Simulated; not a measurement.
How long does MP2 take for AlBSiH3F?

AlBSiH3F has 7 atoms, and is taken here with a charge of +1 and with spin multiplicity 2. A run at the MP2/def2-QZVPP level (344 basis functions) finished in 54 s, on 2 threads of an Arm Neoverse V1.

Neighbour distances include: Al–Si 2.43 Å, B–Si 1.92 Å, Al–B 2.06 Å, B–F 1.32 Å. Single points, run with an electronic-structure code. Settings: unrestricted. Each run used 2 threads of an Arm Neoverse V1.

Method     Basis                       Energy (hartree)  Correlation energy (hartree)  Wall time  Notes
PBE-D4     def2-TZVPP (188 functions)  −657.74129        –                             8.0 s
r²SCAN-D4  def2-TZVPP (188 functions)  −658.04648        –                             29 s
B3LYP-D4   def2-TZVPP (188 functions)  −658.20852        –                             18 s
PBE0-D4    def2-TZVPP (188 functions)  −657.79172        –                             15 s
ωB97M-V    def2-TZVPP (188 functions)  −658.07197        –                             50 s
B2PLYP     def2-TZVPP (188 functions)  −657.83364        –                             14 s       12 frozen orbitals
MP2        def2-TZVPP (188 functions)  −656.98427        −0.50356                      10 s       12 frozen orbitals
MP2        def2-QZVPP (344 functions)  −657.04746        −0.54559                      54 s       12 frozen orbitals

No ratio to PBE-D4/def2-TZVPP is drawn for the higher levels, because of different settings or searches for a lower state.

The MP2/def2-QZVPP run was launched with:
    dft run in.yaml --threads 2 --pin off --events-out ev --progress --plain --max-ram 4352MiB

Times are wall-clock times, each measured once on a shared host, where other jobs can slow it. The times of the program are those of a development build of December 2026. Unless noted, its times include a search for a lower state from other starts. Results belong to these settings; their convergence is not shown here.
